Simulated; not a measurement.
# The cost of calculations on K2HgSnSe4

The system is a crystal of composition K2HgSnSe4. A run at the PBE0 level (8 atoms, 4×4×4 k mesh) finished in 4.3 min, on 2 threads of an Arm Neoverse V2. Every run below took under five minutes.

Starting cell: 8 atoms, space group I-42m, edges of 6.680 Å, angles of 105.7°, 105.7° and 117.3°, 28.27 Å³ per atom. Relaxations of cell and atoms, computed with an electronic-structure code. Settings: a 6×6×6 k mesh; no spin polarisation.

| Method | Basis | Relaxed volume (Å³/atom) | Gap (eV) | Wall time | Hardware |
| --- | --- | --- | --- | --- | --- |
| PBE | PAW, 420 eV | 30.35 | 1.47 | 4.5 min | 1 thread, Intel Xeon Platinum 8259CL (Cascade Lake) |
| PBEsol | PAW, 420 eV | 27.87 | 1.49 | 3.6 min | 1 thread, Arm Neoverse V2 |
| r²SCAN | PAW (an earlier set), 500 eV | 29.05 | 1.96 | 3.7 min | 2 threads, Arm Neoverse V2 |

No ratio to PBE is drawn for r²SCAN, since the runs differ in hardware and settings.

Another cell: 8 atoms, space group I-42m, edges of 6.737 Å, angles of 105.9°, 105.9° and 116.9°, 29.05 Å³ per atom. Single point with forces, stress, DOS, Bader charges, populations and fields on a grid, run with an electronic-structure code. Settings: plane waves to 420 eV with PAW (an earlier set); a 4×4×4 k mesh; no spin polarisation. PBE0 took 4.3 min on 2 threads of an Arm Neoverse V2. Result: gap 3.06 eV, pressure −0.1 GPa, largest force 0.166 eV/Å.

The PBE0 run was launched with `dft run input.yaml --threads 2 --pin off --max-ram 5632MiB --backend cpu --events-out ev --progress --plain --runs-dir out`.

Times are wall-clock times, each measured once on a shared host, where other jobs can slow it. The times of the program are those of a development build of December 2026. Gaps are read on the k mesh, which can miss the band edges. The results hold for the settings shown, and need not be converged.
